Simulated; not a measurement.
# The cost of calculations on CH5BS

CH5BS has 8 atoms, and is taken here as neutral and with spin multiplicity 1. A run at the CCSD(T)/def2-TZVPP level (174 basis functions) finished in 23 s, on 2 threads of an Arm Neoverse V1.

Neighbour distances include: B–S 1.94 Å, B–C 1.42 Å, S–H 1.34 to 1.35 Å, C–H 1.09 Å. The geometry need not be a minimum. Single points, run with an electronic-structure code. Hardware for each run: 2 threads of an Arm Neoverse V1.

| Method | Basis | Energy (hartree) | Correlation energy (hartree) | HOMO–LUMO gap (eV) | Wall time | Notes |
| --- | --- | --- | --- | --- | --- | --- |
| BLYP-D4 | def2-TZVPP (174 functions) | −464.10072 | – | – | 1.7 s |  |
| PBE-D4 | def2-TZVPP (174 functions) | −463.86160 | – | – | 1.7 s |  |
| B97M-V | def2-TZVPP (174 functions) | −464.04051 | – | – | 7.0 s |  |
| r²SCAN-D4 | def2-TZVPP (174 functions) | −464.05959 | – | – | 3.2 s |  |
| HF | STO-3G (24 functions) | −457.75413 | – | – | 0.10 s |  |
| B3LYP-D4 | def2-TZVPP (174 functions) | −464.16810 | – | – | 2.2 s |  |
| PBE0-D4 | def2-TZVPP (174 functions) | −463.90562 | – | 5.03 | 2.2 s |  |
| ωB97M-V | def2-TZVPP (174 functions) | −464.06076 | – | – | 6.5 s |  |
| PBE-QIDH | def2-TZVPP (174 functions) | −463.80361 | – | – | 3.4 s | 7 frozen orbitals |
| MP2 | def2-QZVPP (334 functions) | −463.47887 | −0.50635 | – | 12 s | 7 frozen orbitals |
| RPA@PBE | def2-TZVPP (174 functions) | −463.75381 | −0.83083 | – | 3.8 s | 7 frozen orbitals |
| CCSD(T) | def2-TZVPP (174 functions) | −463.49589 | −0.53819 | – | 23 s | 7 frozen orbitals |

At the same numerical settings on the same kind of machine, PBE-QIDH/def2-TZVPP took about 2.0 times as long as PBE-D4/def2-TZVPP, RPA@PBE/def2-TZVPP about 2.2 times and CCSD(T)/def2-TZVPP about 13 times. No ratio to PBE-D4/def2-TZVPP is drawn for MP2/def2-QZVPP, since the runs differ in settings.

The CCSD(T)/def2-TZVPP run was launched with `dft run in.yaml --threads 2 --pin off --events-out ev --progress --plain --max-ram 4352MiB`.

Each time is the wall time of a single run on a shared host, where other jobs can slow it. The times of the program are those of a development build of December 2026. Unless noted, its times include a search for a lower state from other starts. Results belong to these settings; their convergence is not shown here.
